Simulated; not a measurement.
Timings for Nb2S: PBE, CCSD(T) and more

Nb2S has 3 atoms, and is taken here with a charge of +1 and with spin multiplicity 4, which need not be its ground state. A run at the CCSD(T)/def2-TZVPP level (154 basis functions) needed 5.4 min, on 4 threads of an Arm Neoverse V2, building on an earlier run.

Neighbour distances: Nb–Nb 2.33 Å, Nb–S 2.21 to 2.43 Å. Single points, computed with an electronic-structure code. Settings: unrestricted; no search from other starts; core potential; started from an earlier run. Each run used 4 threads of an Arm Neoverse V2.

Method        Basis                       Energy (hartree)  Correlation energy (hartree)  Wall time  Notes
PBE-D4        def2-TZVP (117 functions)   −511.75237        –                             3.1 s
r²SCAN-D4     def2-TZVP (117 functions)   −511.89197        –                             12 s
CAM-B3LYP-D4  def2-TZVP (117 functions)   −511.74036        –                             9.5 s
LC-ωPBE       def2-TZVP (117 functions)   −511.70230        –                             17 s
r²SCANh-D4    def2-TZVP (117 functions)   −511.84786        –                             14 s
PBE-QIDH      def2-TZVP (117 functions)   −511.41597        –                             12 s       5 frozen orbitals
MP2           def2-TZVP (117 functions)   −510.80817        −0.78111                      3.2 s      5 frozen orbitals
RPA@PBE       def2-TZVP (117 functions)   −511.20880        −1.29276                      3.2 s      5 frozen orbitals
CCSD(T)       def2-TZVPP (154 functions)  −511.04594        −1.01118                      5.4 min    5 frozen orbitals

No ratio to PBE-D4/def2-TZVP is drawn for the higher levels, because of different settings or a start from an earlier run. ⟨S²⟩ of the unrestricted determinant reaches 5.03, against 3.75 for a pure spin state. The T1 diagnostic reaches 0.093, so coupled cluster is less dependable here than usual.

The CCSD(T)/def2-TZVPP run was launched with:
    dft run in.yaml --threads 4 --pin off --events-out ev --progress --plain --max-ram 3916MiB

Times are wall-clock times, each measured once on a shared host, where other jobs can slow it. The times of the program are those of a development build of December 2026. The results hold for the settings shown, and need not be converged.
